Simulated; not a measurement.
# Timings for Si2H3F2: PBE, CCSD(T) and more

Si2H3F2 has 7 atoms, and is taken here with a charge of +1 and with spin multiplicity 1. A run at the CCSD(T)/def2-TZVPP level (188 basis functions) took 55 s, on 2 threads of an Arm Neoverse V1. Every run below took under a minute.

Neighbour distances: Si–Si 2.42 Å, Si–F 1.58 to 1.99 Å, Si–H 1.48 to 1.52 Å, F–H 0.94 Å. Single points, computed with an electronic-structure code. Settings: def2-TZVPP (188 functions). Each run used 2 threads of an Arm Neoverse V1.

| Method | Energy (hartree) | Correlation energy (hartree) | HOMO–LUMO gap (eV) | Wall time | Notes |
| --- | --- | --- | --- | --- | --- |
| PBE-D4 | −779.80551 | – | – | 2.0 s |  |
| r²SCAN-D4 | −780.14851 | – | – | 4.2 s |  |
| B3LYP-D4 | −780.34186 | – | – | 3.0 s |  |
| PBE0-D4 | −779.85560 | – | 3.81 | 3.0 s |  |
| ωB97M-V | −780.20177 | – | – | 11 s |  |
| CCSD(T) | −779.10111 | −0.76860 | – | 55 s | 12 frozen orbitals |

At the same numerical settings on the same kind of machine, r²SCAN-D4 took about 2.1 times as long as PBE-D4, ωB97M-V about 5.2 times and CCSD(T) about 27 times.

The CCSD(T) run was launched with `dft run in.yaml --threads 2 --pin off --events-out ev --progress --plain --max-ram 4352MiB`.

Times are wall-clock times, each measured once on a host shared with other jobs, which makes it rough. The program was a development build of December 2026, and later builds may differ in speed. Unless noted, its times include a search for a lower state from other starts. Results belong to these settings; their convergence is not shown here.
